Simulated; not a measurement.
MnCd31S32 at 2 levels of theory: results, times and hardware

The system is a supercell of composition MnCd31S32. A run at the HSE06 level (64 atoms, 1×1×1 shifted k mesh) finished in 68 s, on one NVIDIA GB200 GPU and 8 threads of an Arm Neoverse V2. Every run below took under five minutes.

Cell: 64 atoms, edges of 11.649 Å, angles of 90°, 24.70 Å³ per atom. Single point with forces, populations and analysis of states, computed with an electronic-structure code. Settings: plane waves to 420 eV with PAW; a 1×1×1 shifted k mesh; spin-polarised; symmetry off. HSE06 took 68 s on one NVIDIA GB200 GPU and 8 threads of an Arm Neoverse V2. Result: largest force 0.405 eV/Å.

At one k point in this cell, the results of HSE06 may be off.

Starting cell: 64 atoms, edges of 11.649 Å, angles of 90°, 24.70 Å³ per atom. Its atoms' positions may differ from those above. Relaxation of the atoms, computed with an electronic-structure code. Further output: populations. Settings: plane waves to 420 eV with PAW; a 1×1×1 shifted k mesh; spin-polarised; symmetry off. PBEsol took 6.3 s on one NVIDIA GB200 GPU and 8 threads of an Arm Neoverse V2. Result: gap 1.65 eV, net moment 5.00 μB.

The HSE06 run was launched with:
    dft run in.yaml --threads 8 --pin off --max-ram 118750MiB --runs-dir r --events-out ev --progress --plain --backend cuda --devices 0, --max-vram 170GiB

Each time is the wall time of a single run on a host shared with other jobs, which makes it rough. Other jobs may have used the GPU too. The times of the program are those of a development build of December 2026. With spin, its times can include a search for a lower state. Gaps lie between the cell's highest filled and lowest empty level on the k mesh. Results belong to these settings; their convergence is not shown here.
